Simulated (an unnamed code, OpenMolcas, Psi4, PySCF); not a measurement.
# What PBE and CCSD(T) cost for O2F

O2F has 3 atoms, and is taken here with a charge of +1 and with spin multiplicity 1. A run at the CCSD(T)/def2-TZVPPD level (120 basis functions) finished in 30 s in PySCF, on 1 thread of an AMD EPYC 9R45 (Zen 5).

Neighbour distances: O–O 1.19 Å. No bond of normal length joins O2 and F, which come within 1.56 Å. Single points, run with the unnamed code. Settings: STO-3G (15 functions). Each one ran with 1 thread of an Arm Neoverse V2.

| Method | Energy (hartree) | Correlation energy (hartree) | Notes |
| --- | --- | --- | --- |
| BLYP | −246.22073 | – |  |
| SVWN5 | −244.55905 | – |  |
| r²SCAN | −246.19529 | – |  |
| HF | −245.18237 | – |  |
| B3LYP | −246.21934 | – |  |
| HSE06 | −246.01666 | – |  |
| PBE0 | −246.02443 | – |  |
| B2PLYP | −245.95552 | – | 3 frozen orbitals |
| MP2 | −245.37057 | −0.18819 | 3 frozen orbitals |
| RPA@PBE | −245.54148 | −0.48376 | 3 frozen orbitals |
| CCSD(T) | −245.43135 | −0.24898 | 3 frozen orbitals |
| CCSDT | −245.43815 | −0.25578 | 3 frozen orbitals |
| CCSDT(Q) | −245.44316 | −0.26079 | 3 frozen orbitals |
| CCSDTQ | −245.43978 | −0.25740 | 3 frozen orbitals |
| full CI | −245.44044 | – | 3 frozen orbitals |

No ratio to BLYP is drawn for the higher levels, because of different settings or searches for a lower state. CCSDTQ lies 8.43 millihartree below CCSD(T). The T1 diagnostic reaches 0.086, so coupled cluster is less dependable here than usual.

Another geometry was used too. Neighbour distances: O–O 1.18 Å. No bond of normal length joins O2 and F, which come within 1.57 Å. Single points, run with Psi4 1.11. Settings: def2-TZVPPD (120 functions).

| Method | Energy (hartree) | Correlation energy (hartree) | HOMO–LUMO gap (eV) | Notes |
| --- | --- | --- | --- | --- |
| PBE | −249.51625 | – | 1.52 | also forces |
| r²SCAN | −249.61350 | – | 1.93 | also forces |
| HF | −248.51872 | – | 14.44 | also forces |
| HSE06 | −249.47353 | – | 3.75 | also forces |
| B2PLYP | −249.56716 | – | – | 3 frozen orbitals; density fitting for correlation |
| MP2 | −249.27401 | −0.75529 | – | 3 frozen orbitals |
| MP3 | −249.25041 | −0.73169 | – | 3 frozen orbitals |

No ratio to PBE is drawn for the higher levels, since the runs differ in hardware or settings.

Neighbour distances: O–O 1.19 Å. No bond of normal length joins O2 and F, which come within 1.56 Å. Single points, computed with PySCF 2.14.0. Settings: def2-TZVPPD (120 functions). Hardware for each run: 1 thread of an AMD EPYC 9R45 (Zen 5).

| Method | Energy (hartree) | Correlation energy (hartree) | HOMO–LUMO gap (eV) | Wall time | Notes |
| --- | --- | --- | --- | --- | --- |
| PBE | −249.51533 | – | 1.59 | 5.4 s |  |
| r²SCAN | −249.61210 | – | 2.00 | 9.0 s |  |
| PBE0 | −249.44817 | – | 4.56 | 6.0 s |  |
| B2PLYP | −249.56583 | – | – | 6.9 s | 3 frozen orbitals |
| CCSD(T) | −249.32722 | −0.81100 | – | 30 s | 3 frozen orbitals |

With matching settings and hardware, PBE0 took about 1.1 times as long as PBE, B2PLYP about 1.3 times and CCSD(T) about 5.5 times. The T1 diagnostic reaches 0.055, so coupled cluster is less dependable here than usual.

Neighbour distances: O–O 1.18 Å. No bond of normal length joins O2 and F, which come within 1.57 Å. Single points, computed with OpenMolcas 26.06. Settings: def2-TZVPPD (120 functions). Hardware for each run: 1 thread of an Arm Neoverse V2.

| Method | Energy (hartree) | Correlation energy (hartree) | HOMO–LUMO gap (eV) | Notes |
| --- | --- | --- | --- | --- |
| PBE | −249.51625 | – | 1.52 |  |
| r²SCAN | −249.61350 | – | 1.93 |  |
| HF | −248.51872 | – | 14.44 |  |
| PBE0 | −249.44998 | – | 4.57 |  |
| B2PLYP | −249.56715 | – | – | 3 frozen orbitals |
| MP2 | −249.27401 | −0.75529 | – | 3 frozen orbitals |
| CCSD(T) | −249.32849 | −0.80977 | – | 3 frozen orbitals; Cholesky decomposition |

The CCSD(T)/def2-TZVPPD (PySCF) run was launched with `OMP_NUM_THREADS=1 python calc.py`.

Each time is the wall time of a single run on a shared host, where other jobs can slow it. The unnamed code was a development build of December 2026. Results belong to these settings; their convergence is not shown here.
